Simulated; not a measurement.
# How long does CCSD(T) take for Pt2Au2?

Pt2Au2 has 4 atoms, and is taken here as neutral and with spin multiplicity 1. A run at the CCSD(T)/def2-SVP level (128 basis functions) took 2.1 min, on 4 threads of an Arm Neoverse V2, building on an earlier run.

Neighbour distances: Au–Au 3.38 Å, Pt–Au 2.64 Å, Pt–Pt 2.63 Å. Single points, run with an electronic-structure code. Settings: no search from other starts; core potential; started from an earlier run. Each run used 4 threads of an Arm Neoverse V2.

| Method | Basis | Energy (hartree) | Correlation energy (hartree) | HOMO–LUMO gap (eV) | Dipole (D) | Wall time | Notes |
| --- | --- | --- | --- | --- | --- | --- | --- |
| PBE-D4 | def2-TZVP (160 functions) | −510.38925 | – | 0.28 | 0.68 | 3.0 s | also forces |
| r²SCAN-D4 | def2-TZVP (160 functions) | −510.41275 | – | 0.41 | – | 5.5 s |  |
| HSE06-D4 | def2-TZVP (160 functions) | −510.15993 | – | 1.13 | – | 3.5 s |  |
| PBE0-D4 | def2-TZVP (160 functions) | −510.16062 | – | 1.87 | – | 3.9 s |  |
| PBE-QIDH | def2-TZVP (160 functions) | −509.40900 | – | – | – | 7.0 s | no frozen orbitals |
| CCSD(T) | def2-SVP (128 functions) | −507.78646 | −1.41734 | – | – | 2.1 min | no frozen orbitals |

No ratio to PBE-D4/def2-TZVP is drawn for the higher levels, since the runs differ in settings. The T1 diagnostic reaches 0.047, so coupled cluster is less dependable here than usual.

The CCSD(T)/def2-SVP run was launched with `dft run in.yaml --threads 4 --pin off --events-out ev --progress --plain --max-ram 3916MiB`.

Each time is the wall time of a single run on a host shared with other jobs, which makes it rough. The program was a development build of December 2026, and later builds may differ in speed. Results belong to these settings; their convergence is not shown here.
